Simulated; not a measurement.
# How long does CCSD(T) take for Au2H3?

Au2H3 has 5 atoms, and is taken here with a charge of −1 and with spin multiplicity 1. A run at the CCSD(T)/def2-TZVPD level (113 basis functions) finished in 26 s, on 4 threads of an Arm Neoverse V1, building on an earlier run.

Neighbour distances: Au–Au 2.68 Å, Au–H 1.59 to 1.85 Å. Single points, computed with an electronic-structure code. Settings: core potential. Hardware for each run: 4 threads of an Arm Neoverse V1.
- PBE-D4 (def2-TZVPD, 113 functions; no search from other starts; started from an earlier run): 1.2 s; energy −273.42965 hartree, HOMO–LUMO gap 2.39 eV
- r²SCAN-D4 (def2-TZVPD, 113 functions; no search from other starts; started from an earlier run): 2.8 s; energy −273.46623 hartree, HOMO–LUMO gap 2.73 eV
- HSE06-D4 (def2-TZVP, 98 functions; no search from other starts; also forces): 2.3 s; energy −273.32686 hartree
- PBE0-D4 (def2-TZVPD, 113 functions): 2.1 s; energy −273.33103 hartree, HOMO–LUMO gap 4.01 eV
- CCSD(T) (def2-TZVPD, 113 functions; no frozen orbitals; no search from other starts; started from an earlier run): 26 s; energy −272.26451 hartree, correlation energy −0.93166 hartree

No ratio to PBE-D4/def2-TZVPD is drawn for the higher levels, because of different settings or a start from an earlier run.

The CCSD(T)/def2-TZVPD run was launched with `dft run in.yaml --threads 4 --pin off --events-out ev --progress --plain --max-ram 3916MiB`.

Each time is the wall time of a single run on a host shared with other jobs, which makes it rough. The times of the program are those of a development build of December 2026. Unless noted, its times include a search for a lower state from other starts. Results belong to these settings; their convergence is not shown here.
